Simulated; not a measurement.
# How long does HSE06 take for Sn8O15?

The system is a supercell of composition Sn8O15 with a charge of +2 per cell. A run at the HSE06 level (23 atoms, 1×1×1 shifted k mesh) needed 7.1 s, on one NVIDIA H100 GPU and 2 threads of an AMD EPYC 7R13 (Zen 3), building on an earlier run. Every run below took under ten seconds.

Cell: 23 atoms, edges of 6.827, 6.827 and 6.476 Å, angles of 90°, 13.12 Å³ per atom. Single points with forces, computed with an electronic-structure code. Settings: a 1×1×1 shifted k mesh; no spin polarisation. Hardware for each run: one NVIDIA H100 GPU and 2 threads of an AMD EPYC 7R13 (Zen 3).
- PBE (plane waves to 550 eV with PAW (an earlier set)): 1.6 s; gap 2.01 eV, largest force 0.013 eV/Å
- r²SCAN (plane waves to 500 eV with PAW (an earlier set)): 1.8 s; gap 2.44 eV, largest force 0.230 eV/Å
- HSE06 (plane waves to 420 eV with PAW (an earlier set); started from an earlier run; also populations and analysis of states): 7.1 s; gap 3.60 eV, largest force 0.471 eV/Å

No ratio to PBE is drawn for r²SCAN or HSE06, since the runs differ in settings.

Times are wall-clock times, each measured once on a shared host, where other jobs can slow it. Other jobs may have used the GPU too. The times of the program are those of a development build of December 2026. Gaps lie between the cell's highest filled and lowest empty level on the k mesh. The 1×1×1 mesh is coarse, and a denser one would cost more. Results belong to these settings; their convergence is not shown here.
